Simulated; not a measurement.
# How long does ωB97M-V take for CH5F3GaN?

CH5F3GaN has 11 atoms, and is taken here with a charge of +1 and with spin multiplicity 2. A run at the ωB97M-V/def2-SVPD level (187 basis functions) finished in 70 s, on 4 threads of an Arm Neoverse V2. Every run below took under five minutes.

Neighbour distances include: Ga–F 1.76 Å, Ga–N 2.04 Å, C–N 1.48 Å, N–H 1.02 Å. Single points, computed with an electronic-structure code. Settings: unrestricted. Each one ran with 4 threads of an Arm Neoverse V2.
- PBE (x2c-TZVPPall, 273 functions): 22 s; energy −2338.82448 hartree
- HF (cc-pVTZ, 263 functions): 2.1 min; energy −2316.72242 hartree
- ωB97M-V (def2-SVPD, 187 functions; scalar-relativistic): 70 s; energy −2334.54316 hartree

No ratio to PBE/x2c-TZVPPall is drawn for ωB97M-V/def2-SVPD, since the runs differ in settings.

The ωB97M-V/def2-SVPD run was launched with `dft run in.yaml --threads 4 --pin off --events-out ev --progress --plain --max-ram 11315MiB`.

Each time is the wall time of a single run on a shared host, where other jobs can slow it. The times of the program are those of a development build of December 2026. Unless noted, its times include a search for a lower state from other starts. The results hold for the settings shown, and need not be converged.
